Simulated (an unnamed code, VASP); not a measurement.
# What PBE and G₀W₀@PBE cost for SiS2

The system is a crystal of composition SiS2. A run at the G₀W₀@PBE level (3 atoms, 4×4×4 k mesh) finished in 6.5 min in the unnamed code, on 2 threads of an Intel Xeon at 2.5 GHz (Skylake/Cascade Lake).

Cell: 3 atoms, space group R-3m, edges of 6.227 Å, angles of 30.6°, 18.45 Å³ per atom. Single points, run with the unnamed code. Settings: no spin polarisation.

| Method | Basis | k mesh | Gap (eV) | Pressure (GPa) | Largest force (eV/Å) | Correlation energy (eV/atom) | Wall time | Hardware | Notes |
| --- | --- | --- | --- | --- | --- | --- | --- | --- | --- |
| PBE | PAW, 420 eV | 6×6×6 | 1.21 | 2.6 | 0.125 | – | 0.85 s | 4 threads, Arm Neoverse N1 | also forces and stress |
| r²SCAN | PAW, 500 eV | 10×10×10 | 1.58 | 0.8 | 0.051 | – | 7.2 s | 2 threads, Arm Neoverse V1 | also forces, stress and bands on a path |
| HSE06 | PAW, 420 eV | 4×4×4 | 2.23 | −0.1 | 0.400 | – | 11 s | 4 threads, Arm Neoverse N1 | also forces and stress |
| HSE06 | PAW, 420 eV | 6×6×6 | 2.05 | −0.5 | 0.284 | – | 50 s | 4 threads, Arm Neoverse V1 | also forces, stress and bands on a path |
| RPA@PBE | norm-conserving potentials, 770 eV | 4×4×4 | – | – | – | −8.914 | 5.4 min | 1 × NVIDIA H100 + 2 threads, AMD EPYC 7R13 (Zen 3) | response to 290 eV, extrapolated |
| G₀W₀@HSE06 | PAW, 420 eV | 4×4×4 | 2.78 | – | – | – | 4.4 min | 2 threads, Intel Xeon at 2.5 GHz (Skylake/Cascade Lake) | 208 empty bands; screening to 140 eV; contour deformation |
| G₀W₀@LDA | PAW, 420 eV | 4×4×4 | 2.29 | – | – | – | 2.3 min | 2 threads, Intel Xeon at 2.5 GHz (Skylake/Cascade Lake) | 208 empty bands; screening to 140 eV; contour deformation |
| G₀W₀@PBE | PAW, 420 eV | 4×4×4 | 2.44 | – | – | – | 6.5 min | 2 threads, Intel Xeon at 2.5 GHz (Skylake/Cascade Lake) | 382 empty bands; screening to 210 eV; contour deformation |

No ratio to PBE is drawn for the higher levels, since the runs differ in hardware or settings. From PBE to HSE06 (6×6×6 mesh) the gap goes from 1.21 to 2.05 eV. The 2.78 eV of G₀W₀@HSE06 is a quasiparticle gap; its starting point has 2.23 eV.

The cell is the same as above. Single points, computed with VASP 6.6.1. Settings: a 4×4×4 k mesh; no spin polarisation.

| Method | Basis | Gap (eV) | Pressure (GPa) | Largest force (eV/Å) | Notes |
| --- | --- | --- | --- | --- | --- |
| PBE | PAW (S, Si), 500 eV | 1.35 | 2.8 | 0.023 | also forces and stress |
| HSE06 | PAW (S, Si), 520 eV | 2.22 | −0.6 | 0.447 | also forces and stress |
| G₀W₀@LDA | PAW (S_GW, Si_GW), 500 eV | 2.23 | – | – | 98 bands; screening to 110 eV; PRECFOCK = Fast |

The 2.23 eV of G₀W₀@LDA is a quasiparticle gap; its starting point has 1.19 eV.

Starting cell: 3 atoms, space group R-3m, edges of 6.522 Å, angles of 29°, 19.26 Å³ per atom. Relaxation of cell and atoms, run with the unnamed code. Further output: fields on a grid. Settings: plane waves to 500 eV with PAW; an 8×8×8 k mesh; no spin polarisation. r²SCAN+rVV10 took 31 s on 2 threads of an Arm Neoverse V2. Result: relaxed volume 18.46 Å³/atom, gap 1.52 eV.

The G₀W₀@PBE run was launched with `dft run input.yaml --threads 2 --pin off --max-ram 3686MiB --backend cpu --events-out ev --progress --plain --runs-dir out`.

Times are wall-clock times, each measured once on a host shared with other jobs, which makes it rough. Other jobs may have used the GPU too. The times of the unnamed code are those of a development build of December 2026. Gaps are read on the k mesh, which can miss the band edges. The results hold for the settings shown, and need not be converged.
